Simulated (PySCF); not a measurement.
Timings for C4H13GeP: B97-2 and PBE0

C4H13GeP (SMILES CCC[CH2][GeH2][PH2]) has 19 atoms, and is taken here as neutral and with spin multiplicity 1. An NMR calculation at the PBE0/pcSseg-1 level (198 basis functions) finished in 35 s in PySCF, on 1 thread of an Intel Xeon Platinum 8488C (Sapphire Rapids).

Neighbour distances include: Ge–P 2.30 Å, Ge–C 1.99 Å, C–C 1.52 to 1.53 Å, Ge–H 1.51 to 1.52 Å. NMR calculations, computed with PySCF 2.14.0 (with in-house routines). Settings: pcSseg-1 (198 functions); density fitting.

Method  Mean C shielding (ppm)  Mean H shielding (ppm)  HOMO–LUMO gap (eV)  Wall time  Hardware                                               Notes
B97-2   160.4                   30.20                   7.72                23 s       1 thread, Arm Neoverse V2
PBE0    161.4                   30.09                   7.98                35 s       1 thread, Intel Xeon Platinum 8488C (Sapphire Rapids)  also field gradients

No cost ratio is given, since the runs differ in hardware and settings.

Each time is the wall time of a single run on a host shared with other jobs, which makes it rough. Results belong to these settings; their convergence is not shown here.
